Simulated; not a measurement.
The cost of calculations on Zn3Sb

The system is a crystal of composition Zn3Sb. A relaxation of cell and atoms at the r²SCAN level (4 atoms, 12×12×12 k mesh) needed 1.8 min, on 1 thread of an Arm Neoverse V2.

Starting cell: 4 atoms, space group Pm-3m, edges of 4.201 Å, angles of 90°, 18.53 Å³ per atom. Relaxation of cell and atoms, computed with an electronic-structure code. Settings: plane waves to 500 eV with PAW; a 12×12×12 k mesh; no spin polarisation. r²SCAN took 1.8 min on 1 thread of an Arm Neoverse V2. Result: relaxed volume 18.28 Å³/atom, no gap.

Starting cell: 4 atoms, space group Pm-3m, edges of 4.148 Å, angles of 90°, 17.84 Å³ per atom. Relaxation of cell and atoms, run with an electronic-structure code. Settings: plane waves to 420 eV with PAW; a 10×10×10 k mesh; no spin polarisation. PBEsol took 36 s on 1 thread of an AMD EPYC 7R43 (Zen 3). Result: relaxed volume 17.90 Å³/atom, no gap.

The r²SCAN run was launched with:
    dft run input.yaml --threads 1 --pin off --max-ram 2560MiB --backend cpu --events-out ev --progress --plain --runs-dir out

Each time is the wall time of a single run on a shared host, where other jobs can slow it. The program was a development build of December 2026, and later builds may differ in speed. Results belong to these settings; their convergence is not shown here.
